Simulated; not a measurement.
# How long does CCSD(T) take for C2H6B2O2?

C2H6B2O2 has 12 atoms, and is taken here as neutral and with spin multiplicity 1. A run at the CCSD(T)/def2-TZVPP level (270 basis functions) finished in 3.8 min, on 4 threads of an Arm Neoverse V2. Every run below took under five minutes.

Neighbour distances include: C–O 1.24 to 1.31 Å, B–O 1.44 to 1.62 Å, C–C 1.48 Å, B–B 1.66 Å. Single points, run with an electronic-structure code. Each run used 4 threads of an Arm Neoverse V2.

| Method | Basis | Energy (hartree) | Correlation energy (hartree) | HOMO–LUMO gap (eV) | Dipole (D) | Wall time | Notes |
| --- | --- | --- | --- | --- | --- | --- | --- |
| PBE-D4 | def2-TZVPP (270 functions) | −279.77416 | – | 3.57 | 4.42 | 2.5 s | also forces |
| r²SCAN-D4 | def2-TZVPP (270 functions) | −279.96243 | – | 4.10 | 4.54 | 4.8 s | also forces |
| PBE0-D4 | def2-TZVPP (270 functions) | −279.79336 | – | 5.96 | – | 2.8 s |  |
| ωB97M-V | def2-TZVPP (270 functions) | −280.00742 | – | 10.41 | 4.69 | 11 s | also forces |
| ωB97X-V | def2-TZVPP (270 functions) | −280.03219 | – | 10.71 | – | 7.5 s |  |
| B2PLYP | def2-TZVPP (270 functions) | −279.89237 | – | – | – | 6.0 s | 6 frozen orbitals |
| MP2 | def2-QZVPP (522 functions) | −279.54701 | −1.06444 | – | – | 25 s | 6 frozen orbitals |
| CCSD(T) | def2-TZVPP (270 functions) | −279.54459 | −1.07475 | – | – | 3.8 min | 6 frozen orbitals |

At the same numerical settings on the same kind of machine, r²SCAN-D4/def2-TZVPP took about 1.9 times as long as PBE-D4/def2-TZVPP, and ωB97M-V/def2-TZVPP about 4.5 times. No ratio to PBE-D4/def2-TZVPP is drawn for the other higher levels, since the runs differ in settings.

The CCSD(T)/def2-TZVPP run was launched with `dft run in.yaml --threads 4 --pin off --events-out ev --progress --plain --max-ram 10444MiB`.

Times are wall-clock times, each measured once on a shared host, where other jobs can slow it. The program was a development build of December 2026, and later builds may differ in speed. Unless noted, its times include a search for a lower state from other starts. The results hold for the settings shown, and need not be converged.
